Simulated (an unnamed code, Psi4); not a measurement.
# CH6GaN at 2 levels of theory: results, times and hardware

CH6GaN has 9 atoms, and is taken here with a charge of −1 and with spin multiplicity 2. A run at the PBE0/def2-SVPD level (126 basis functions) took 14 s in Psi4, on 1 thread of an Intel Xeon 6975P-C (Granite Rapids).

Neighbour distances include: Ga–N 1.82 Å, Ga–C 1.96 Å, Ga–H 1.57 Å, N–H 1.01 Å. Single point, run with Psi4 1.11. Settings: def2-SVPD (126 functions); unrestricted; density fitting. PBE0 took 14 s on 1 thread of an Intel Xeon 6975P-C (Granite Rapids). Result: energy −2020.62319 hartree.

The highest filled level lies above zero in at least one run, where the extra charge is then held only by the finite basis.

Another geometry was used too. Neighbour distances include: Ga–N 1.97 Å, Ga–C 2.07 Å, Ga–H 1.65 Å, N–H 1.03 Å. Single point, run with the unnamed code. Settings: def2-TZVP (146 functions); unrestricted; PBE. Result: energy −2020.93851 hartree.

The PBE0/def2-SVPD run was launched with `psi4 input.in input.out -n 1`.

Times are wall-clock times, each measured once on a host shared with other jobs, which makes it rough. The unnamed code was a development build of December 2026. Results belong to these settings; their convergence is not shown here.
